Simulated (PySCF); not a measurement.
Timings for C3H5BN2Si: B97-D, CAM-B3LYP and more

C3H5BN2Si (SMILES N#CB(C#N)C[SiH3]) has 12 atoms, and is taken here as neutral and with spin multiplicity 1. An NMR calculation at the CAM-B3LYP/pcSseg-1 level (151 basis functions) needed 17 s in PySCF, on 1 thread of an AMD EPYC 7R43 (Zen 3). Every run below took under a minute.

Neighbour distances include: Si–C 1.92 Å, C–N 1.16 Å, B–C 1.53 to 1.54 Å, Si–H 1.49 Å. NMR calculations, computed with PySCF 2.14.0 (with in-house routines). Settings: pcSseg-1 (151 functions); density fitting. Each run used 1 thread of an AMD EPYC 7R43 (Zen 3).

Method     Mean C shielding (ppm)  Mean H shielding (ppm)  HOMO–LUMO gap (eV)  Wall time
B97-D      86.9                    28.12                   4.19                20 s
BP86       83.7                    27.83                   4.09                22 s
CAM-B3LYP  87.5                    28.11                   8.67                17 s
LC-ωPBE    92.9                    28.09                   11.13               27 s
mPW1PW91   88.1                    28.00                   6.23                12 s

With matching settings and hardware, mPW1PW91 took about 0.59 times as long as B97-D. A ratio under one can come from fewer iterations or a quieter host.

Times are wall-clock times, each measured once on a shared host, where other jobs can slow it. Results belong to these settings; their convergence is not shown here.
